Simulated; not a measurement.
# What HF and r²SCAN cost for InAlBBrF

InAlBBrF has 5 atoms, and is taken here with a charge of +1 and with spin multiplicity 3, which need not be its ground state. A run at the r²SCAN-D4/def2-SVP level (104 basis functions) needed 6.6 s, on 2 threads of an Arm Neoverse V1. Every run below took under ten seconds.

Neighbour distances: In–Br 3.13 Å, Al–Br 2.34 Å, Al–F 1.63 Å, Al–B 1.98 Å. Single points, run with an electronic-structure code. Settings: unrestricted. Hardware for each run: 2 threads of an Arm Neoverse V1.

| Method | Basis | Energy (hartree) | Wall time | Notes |
| --- | --- | --- | --- | --- |
| r²SCAN-D4 | def2-SVP (104 functions) | −3130.67199 | 6.6 s | no search from other starts; core potential |
| HF | STO-3G (64 functions) | −8588.80771 | 7.2 s |  |

No cost ratio is given, since the runs differ in settings.

The r²SCAN-D4/def2-SVP run was launched with `dft run input.yaml --threads 2 --pin off --max-ram 4350MiB --events-out events.jsonl --progress --plain --runs-dir runs`.

Each time is the wall time of a single run on a shared host, where other jobs can slow it. The program was a development build of December 2026, and later builds may differ in speed. Unless noted, its times include a search for a lower state from other starts. The results hold for the settings shown, and need not be converged.
